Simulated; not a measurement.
# CH5BOS at 2 levels of theory: results, times and hardware

CH5BOS has 9 atoms, and is taken here with a charge of +1 and with spin multiplicity 2. A run at the r²SCAN0-D3(BJ)/def2-TZVPP level (205 basis functions) took 30 s, on 2 threads of an Arm Neoverse V1. Every run below took under a minute.

Neighbour distances include: C–S 1.83 Å, B–S 1.75 Å, C–O 1.39 Å, O–H 0.96 Å. Single points, computed with an electronic-structure code. Settings: unrestricted. Hardware for each run: 2 threads of an Arm Neoverse V1.
- revPBE-D3(BJ)-ATM (def2-SVPD, 130 functions; also forces): 7.0 s; energy −538.69960 hartree
- r²SCAN0-D3(BJ) (def2-TZVPP, 205 functions): 30 s; energy −538.94645 hartree

No cost ratio is given, since the runs differ in settings.

The r²SCAN0-D3(BJ)/def2-TZVPP run was launched with `dft run in.yaml --threads 2 --pin off --events-out ev --progress --plain --max-ram 4352MiB`.

Each time is the wall time of a single run on a host shared with other jobs, which makes it rough. The program was a development build of December 2026, and later builds may differ in speed. Unless noted, its times include a search for a lower state from other starts. The results hold for the settings shown, and need not be converged.
